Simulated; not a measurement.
The cost of calculations on CH3AlLiN

CH3AlLiN (SMILES [LiH-][N+]#[C][AlH2]) has 7 atoms, and is taken here as neutral and with spin multiplicity 1. A run at the CCSD(T)/def2-TZVPP level (165 basis functions) needed 15 s, on 2 threads of an Arm Neoverse V2. Every run below took under a minute.

Neighbour distances include: Al–C 1.99 Å, C–N 1.15 Å, Li–N 1.99 Å, Al–H 1.54 Å. Single points, run with an electronic-structure code. Hardware for each run: 2 threads of an Arm Neoverse V2.

Method     Basis                    Energy (hartree)  Wall time  Notes
r²SCAN-D4  def2-SVP (70 functions)  −344.30899        1.4 s      no search from other starts
HF         STO-3G (27 functions)    −339.25135        0.08 s

No cost ratio is given, since the runs differ in settings.

Another geometry was used too. Neighbour distances include: Al–C 1.98 Å, C–N 1.16 Å, Li–N 2.01 Å, Al–H 1.57 Å. Single point, run with an electronic-structure code. Settings: def2-TZVPP (165 functions). CCSD(T) (7 frozen orbitals) took 15 s on 2 threads of an Arm Neoverse V2. Result: energy −343.97336 hartree, correlation energy −0.52004 hartree.

The CCSD(T)/def2-TZVPP run was launched with:
    dft run input.yaml --threads 2 --pin off --max-ram 4350MiB --events-out events.jsonl --progress --plain --runs-dir runs

Times are wall-clock times, each measured once on a shared host, where other jobs can slow it. The times of the program are those of a development build of December 2026. Unless noted, its times include a search for a lower state from other starts. The results hold for the settings shown, and need not be converged.
